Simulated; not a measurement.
# CH5AlOSi: results and run times by method

CH5AlOSi has 9 atoms, and is taken here as neutral and with spin multiplicity 1. A run at the r²SCAN-D4/def2-SVP level (89 basis functions) took 1.6 s, on 2 threads of an Arm Neoverse V1. Every run below took under ten seconds.

Neighbour distances include: Al–Si 2.53 Å, Al–O 1.70 Å, Si–C 1.92 Å, C–O 1.43 Å. Single points, run with an electronic-structure code. Each one ran with 2 threads of an Arm Neoverse V1.

| Method | Basis | Energy (hartree) | Wall time | Notes |
| --- | --- | --- | --- | --- |
| r²SCAN-D4 | def2-SVP (89 functions) | −647.83092 | 1.6 s | no search from other starts |
| HF | STO-3G (33 functions) | −638.71959 | 0.12 s |  |

No ratio is drawn from the two times, since the runs differ in settings.

The r²SCAN-D4/def2-SVP run was launched with `dft run input.yaml --threads 2 --pin off --max-ram 4350MiB --events-out events.jsonl --progress --plain --runs-dir runs`.

Each time is the wall time of a single run on a host shared with other jobs, which makes it rough. The program was a development build of December 2026, and later builds may differ in speed. Unless noted, its times include a search for a lower state from other starts. The results hold for the settings shown, and need not be converged.
